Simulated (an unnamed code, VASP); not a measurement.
# What PBE cost for Sn3Te2Se

The system is a crystal of composition Sn3Te2Se.

Cell: 6 atoms, space group P-3m1, edges of 4.452, 4.452 and 10.881 Å, angles of 90°, 90° and 120°, 31.12 Å³ per atom. Single points with forces, stress, bands on a path, DOS, Bader charges, populations and fields on a grid, computed with the unnamed code. Settings: plane waves to 420 eV with PAW; a 12×12×4 k mesh; no spin polarisation. Each run used 1 thread of an Intel Xeon 6975P-C (Granite Rapids).
- PBE: 83 s; no gap, pressure 0.0 GPa, largest force 0.001 eV/Å
- PBEsol: 92 s; no gap, pressure −2.5 GPa, largest force 0.014 eV/Å

No cost ratio is given, because of possibly different loads on the hosts.

Another cell: 12 atoms, space group P-3m1, edges of 4.428, 8.857 and 10.793 Å, angles of 90°, 90° and 120°, 30.55 Å³ per atom. Single point with forces, stress and fields on a grid, computed with VASP 6.6.1. Settings: plane waves to 550 eV with PAW (Se, Sn_d, Te); a 3×3×1 k mesh; no spin polarisation. r²SCAN result: gap 1.18 eV, pressure −0.4 GPa, largest force 0.042 eV/Å.

r²SCAN includes a first step with PBE.

Each step of the r²SCAN run was launched with `mpirun -np 1 vasp_std > vasp.out`.

Times are wall-clock times, each measured once on a host shared with other jobs, which makes it rough. The times of the unnamed code are those of a development build of December 2026. Gaps are read on the k mesh, which can miss the band edges. Results belong to these settings; their convergence is not shown here.
